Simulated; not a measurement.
# What PBEsol and r²SCAN cost for Na3PS4

The system is a crystal of composition Na3PS4. A relaxation of cell and atoms at the r²SCAN+rVV10 level (8 atoms, 6×6×6 k mesh) needed 97 s, on 4 threads of an Arm Neoverse V2.

Starting cell: 8 atoms, space group R3m, edges of 15.344 Å, angles of 15°, 26.23 Å³ per atom. Relaxation of cell and atoms, run with an electronic-structure code. Settings: plane waves to 500 eV with PAW; a 6×6×6 k mesh; no spin polarisation. r²SCAN+rVV10 took 97 s on 4 threads of an Arm Neoverse V2. Result: relaxed volume 26.33 Å³/atom, no gap.

Starting cell: 8 atoms, space group P1, edges of 15.357, 15.322 and 15.335 Å, angles of 15.1°, 15.1° and 14.7°, 26.22 Å³ per atom. Relaxation of cell and atoms, computed with an electronic-structure code. Further output: fields on a grid. Settings: plane waves to 420 eV with PAW; a 6×6×6 k mesh; no spin polarisation. PBEsol took 9.9 min on 4 threads of an Arm Neoverse V2. Result: relaxed volume 21.15 Å³/atom, no gap.

The r²SCAN+rVV10 run was launched with `dft run input.yaml --threads 4 --pin off --max-ram 4608MiB --backend cpu --events-out ev --progress --plain --runs-dir out`.

Each time is the wall time of a single run on a host shared with other jobs, which makes it rough. The program was a development build of December 2026, and later builds may differ in speed. Results belong to these settings; their convergence is not shown here.
